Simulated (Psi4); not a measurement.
# CH5BCl: results and run times by method

CH5BCl (SMILES C[BH2-]Cl) has 8 atoms, and is taken here with a charge of −1 and with spin multiplicity 3, which need not be its ground state. A run at the CCSD/6-311+G** level (104 basis functions) finished in 3.0 min in Psi4, on 1 thread of an Intel Xeon Platinum 8488C (Sapphire Rapids). Every run below took under five minutes.

Neighbour distances: B–Cl 1.90 Å, B–C 1.63 Å, C–H 1.09 Å, B–H 1.21 Å. Single points, computed with Psi4 1.11. Settings: unrestricted.

| Method | Basis | Energy (hartree) | Correlation energy (hartree) | Wall time | Hardware | Notes |
| --- | --- | --- | --- | --- | --- | --- |
| TPSS | 6-311+G** (104 functions) | −526.13830 | – | 2.6 min | 1 thread, Intel Xeon 6975P-C (Granite Rapids) | also forces |
| HF | 3-21G (41 functions) | −522.11445 | – | 2.6 s | 1 thread, Intel Xeon Platinum 8259CL (Cascade Lake) | also forces |
| B3LYP | 6-31G* (59 functions) | −525.95070 | – | 41 s | 1 thread, Intel Xeon Platinum 8259CL (Cascade Lake) | Cartesian functions; also forces |
| HSE06 | 6-311+G** (104 functions) | −525.87429 | – | 2.1 min | 1 thread, Intel Xeon Platinum 8259CL (Cascade Lake) |  |
| B2PLYP | 6-311+G** (104 functions) | −525.85145 | – | 45 s | 1 thread, Intel Xeon 6975P-C (Granite Rapids) | 7 frozen orbitals; density fitting for correlation |
| CCSD | 6-311+G** (104 functions) | −525.30688 | −0.46526 | 3.0 min | 1 thread, Intel Xeon Platinum 8488C (Sapphire Rapids) | 7 frozen orbitals |

No ratio to TPSS/6-311+G** is drawn for the higher levels, since the runs differ in hardware or settings. The highest filled level lies above zero in at least one run, where the extra charge is then held only by the finite basis. The T1 diagnostic reaches 0.076, so coupled cluster is less dependable here than usual.

The CCSD/6-311+G** run was launched with `psi4 -i ch5bcl.dat -o ch5bcl.out -n 1`.

Times are wall-clock times, each measured once on a shared host, where other jobs can slow it. The results hold for the settings shown, and need not be converged.
